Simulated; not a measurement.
# Si3N2H8Cl: results and run times by method

Si3N2H8Cl has 14 atoms, and is taken here as neutral and with spin multiplicity 2. A run at the CCSD(T)/def2-TZVPP level (342 basis functions) finished in 53 s, on one NVIDIA H100 GPU and 4 threads of an AMD EPYC 7R13 (Zen 3). Every run below took under a minute.

Neighbour distances: Si–Cl 2.08 Å, Si–N 1.71 to 1.74 Å, Si–H 1.48 to 1.49 Å, N–H 1.01 Å. The geometry need not be a minimum. Single points, computed with an electronic-structure code. Settings: unrestricted. Hardware for each run: one NVIDIA H100 GPU and 4 threads of an AMD EPYC 7R13 (Zen 3).

| Method | Basis | Energy (hartree) | Correlation energy (hartree) | Wall time | Notes |
| --- | --- | --- | --- | --- | --- |
| BLYP-D4 | def2-TZVPP (342 functions) | −1443.17001 | – | 6.5 s |  |
| PBE-D4 | def2-TZVPP (342 functions) | −1442.42602 | – | 4.8 s |  |
| B97M-V | def2-TZVPP (342 functions) | −1442.83772 | – | 14 s |  |
| r²SCAN-D4 | def2-TZVPP (342 functions) | −1443.03355 | – | 12 s |  |
| B3LYP-D4 | def2-TZVPP (342 functions) | −1443.30578 | – | 7.0 s |  |
| PBE0-D4 | def2-TZVPP (342 functions) | −1442.56061 | – | 10 s |  |
| ωB97M-V | def2-TZVPP (342 functions) | −1443.06071 | – | 8.5 s |  |
| PBE-QIDH | def2-TZVPP (342 functions) | −1442.19869 | – | 9.5 s | 22 frozen orbitals |
| MP2 | def2-QZVPP (634 functions) | −1441.16541 | −1.03496 | 8.5 s | 22 frozen orbitals |
| RPA@PBE | def2-TZVPP (342 functions) | −1441.65726 | −1.66183 | 11 s | 22 frozen orbitals |
| CCSD(T) | def2-TZVPP (342 functions) | −1441.15471 | −1.07054 | 53 s | 22 frozen orbitals |

No ratio to PBE-D4/def2-TZVPP is drawn for the higher levels, because of different settings or searches for a lower state.

The CCSD(T)/def2-TZVPP run was launched with `dft run in.yaml --threads 4 --pin off --events-out ev --progress --plain --max-ram 66560MiB --backend cuda --devices 0, --max-vram 37GiB`.

Each time is the wall time of a single run on a shared host, where other jobs can slow it. Other jobs may have used the GPU too. The program was a development build of December 2026, and later builds may differ in speed. Unless noted, its times include a search for a lower state from other starts. Results belong to these settings; their convergence is not shown here.
